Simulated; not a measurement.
# C32H18: results and run times by method

C32H18 (SMILES C#Cc1ccc(C#Cc2ccc(C#Cc3ccc(C#Cc4ccccc4)cc3)cc2)cc1) has 50 atoms, and is taken here as neutral and with spin multiplicity 1. A run at the RPA@PBE/def2-SVP level (538 basis functions) needed 19 s, on one NVIDIA H100 GPU and 2 threads of an AMD EPYC 7R13 (Zen 3), building on an earlier run. Every run below took under a minute.

Neighbour distances: C–C 1.23 to 1.43 Å, C–H 1.08 to 1.10 Å. Single points, run with an electronic-structure code. Each run used one NVIDIA H100 GPU and 2 threads of an AMD EPYC 7R13 (Zen 3).

| Method | Basis | Energy (hartree) | Correlation energy (hartree) | HOMO–LUMO gap (eV) | Dipole (D) | Wall time | Notes |
| --- | --- | --- | --- | --- | --- | --- | --- |
| BLYP-D4 | def2-TZVP (1100 functions) | −1230.12735 | – | 3.08 | – | 18 s | no search from other starts; density fitting; started from an earlier run |
| PBE-D4 | def2-TZVP (1100 functions) | −1228.94605 | – | 3.09 | 1.07 | 16 s | no search from other starts; density fitting; started from an earlier run; also forces |
| r²SCAN-D4 | def2-TZVP (1100 functions) | −1229.75740 | – | 3.34 | 1.07 | 16 s | no search from other starts; density fitting; started from an earlier run; also forces |
| HF | def2-TZVP (1100 functions) | −1222.45551 | – | 9.83 | – | 16 s | no search from other starts; density fitting; started from an earlier run |
| B3LYP | cc-pVTZ (1212 functions) | −1230.44041 | – | – | 1.04 | 18 s | density fitting; also forces |
| PBE0-D4 | def2-TZVP (1100 functions) | −1229.01397 | – | 4.74 | – | 12 s | no search from other starts; density fitting; started from an earlier run |
| r²SCANh-D4 | def2-TZVP (1100 functions) | −1229.69082 | – | 3.95 | – | 17 s | no search from other starts; density fitting; started from an earlier run |
| MP2 | def2-SVP (538 functions) | −1225.23713 | −4.08784 | – | – | 17 s | 32 frozen orbitals; no search from other starts; started from an earlier run |
| RPA@PBE | def2-SVP (538 functions) | −1227.19134 | −6.26603 | – | – | 19 s | 32 frozen orbitals; no search from other starts; started from an earlier run |

No ratio to PBE-D4/def2-TZVP is drawn for the higher levels, because of different settings or a start from an earlier run.

The RPA@PBE/def2-SVP run was launched with `dft run in.yaml --threads 2 --pin off --events-out ev --progress --plain --max-ram 32768MiB --backend cuda --devices 0, --max-vram 18GiB`.

Each time is the wall time of a single run on a host shared with other jobs, which makes it rough. Other jobs may have used the GPU too. The program was a development build of December 2026, and later builds may differ in speed. Unless noted, its times include a search for a lower state from other starts. The results hold for the settings shown, and need not be converged.
